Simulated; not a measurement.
What PBE and CCSD(T) cost for C2H5NSi

C2H5NSi has 9 atoms, and is taken here as neutral and with spin multiplicity 1. A run at the CCSD(T)/def2-TZVPP level (205 basis functions) finished in 57 s, on 2 threads of an Arm Neoverse V2. Every run below took under a minute.

Neighbour distances include: Si–N 1.96 Å, Si–C 1.91 Å, C–N 1.27 Å, C–C 1.47 Å. Single points, run with an electronic-structure code. Settings: def2-TZVPP (205 functions). Each one ran with 2 threads of an Arm Neoverse V2.

Method     Energy (hartree)  Correlation energy (hartree)  HOMO–LUMO gap (eV)  Wall time  Notes
PBE-D4     −423.13907        –                             –                   1.9 s
r²SCAN-D4  −423.34367        –                             –                   4.1 s
B3LYP-D4   −423.48802        –                             –                   2.4 s
PBE0-D4    −423.17361        –                             4.84                2.6 s
ωB97M-V    −423.37397        –                             –                   8.0 s
CCSD(T)    −422.72144        −0.70813                      –                   57 s       8 frozen orbitals

At the same numerical settings on the same kind of machine, r²SCAN-D4 took about 2.1 times as long as PBE-D4, ωB97M-V about 4.1 times and CCSD(T) about 29 times.

The CCSD(T) run was launched with:
    dft run in.yaml --threads 2 --pin off --events-out ev --progress --plain --max-ram 4352MiB

Each time is the wall time of a single run on a host shared with other jobs, which makes it rough. The times of the program are those of a development build of December 2026. Unless noted, its times include a search for a lower state from other starts. Results belong to these settings; their convergence is not shown here.
